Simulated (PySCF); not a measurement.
# The cost of calculations on C4H11OS

C4H11OS (SMILES COC[S+](C)C) has 17 atoms, and is taken here with a charge of +1 and with spin multiplicity 1. An NMR calculation at the PBE0/pcSseg-1 level (164 basis functions) finished in 22 s in PySCF, on 1 thread of an Arm Neoverse V2. Every run below took under a minute.

Neighbour distances: C–S 1.81 to 1.93 Å, C–O 1.34 to 1.42 Å, C–H 1.09 to 1.10 Å. NMR calculations, run with PySCF 2.14.0 (with in-house routines). Settings: density fitting.

| Method | Basis | Mean C shielding (ppm) | Mean H shielding (ppm) | HOMO–LUMO gap (eV) | Wall time | Hardware | Notes |
| --- | --- | --- | --- | --- | --- | --- | --- |
| BHandHLYP | ANO-RCC-VDZP (143 functions) | 139.1 | 28.39 | 10.31 | 24 s | 1 thread, Arm Neoverse V1 | continuum solvent, water |
| PBE0 | pcSseg-1 (164 functions) | 131.6 | 28.14 | 7.73 | 22 s | 1 thread, Arm Neoverse V2 | also field gradients |
| WP04 | pcSseg-1 (164 functions) | 117.3 | 28.39 | 6.76 | 34 s | 1 thread, Arm Neoverse V1 |  |

No ratio to BHandHLYP/ANO-RCC-VDZP is drawn for PBE0/pcSseg-1 or WP04/pcSseg-1, since the runs differ in hardware or settings.

Times are wall-clock times, each measured once on a host shared with other jobs, which makes it rough. Results belong to these settings; their convergence is not shown here.
